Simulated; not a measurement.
# C6H12O at 2 levels of theory: results, times and hardware

C6H12O (SMILES CCCCCC=O) has 19 atoms, and is taken here as neutral and with spin multiplicity 3, which need not be its ground state. A run at the PBE0-D3(BJ)/def2-mTZVP level (174 basis functions) took 6.0 s, on 2 threads of an AMD EPYC 7R13 (Zen 3). Every run below took under a minute.

Neighbour distances: C–O 1.24 Å, C–C 1.44 to 1.60 Å, C–H 1.01 to 1.18 Å. The geometry need not be a minimum. Single point with forces, computed with an electronic-structure code. Settings: def2-SVP (158 functions); unrestricted; no search from other starts. ωB97X-V took 17 s on 2 threads of an AMD EPYC 7R13 (Zen 3). Result: energy −310.60859 hartree, dipole 1.71 D.

Another geometry was used too. Neighbour distances: C–O 1.11 Å, C–C 1.49 to 1.61 Å, C–H 1.01 to 1.15 Å. The geometry need not be a minimum. Single point, computed with an electronic-structure code. Settings: def2-mTZVP (174 functions); restricted open-shell. PBE0-D3(BJ) took 6.0 s on 2 threads of an AMD EPYC 7R13 (Zen 3). Result: energy −310.61378 hartree.

The PBE0-D3(BJ)/def2-mTZVP run was launched with `dft run in.yaml --threads 2 --pin off --events-out ev --progress --plain --max-ram 20480MiB --backend cpu`.

Times are wall-clock times, each measured once on a shared host, where other jobs can slow it. The program was a development build of December 2026, and later builds may differ in speed. Unless noted, its times include a search for a lower state from other starts. The results hold for the settings shown, and need not be converged.
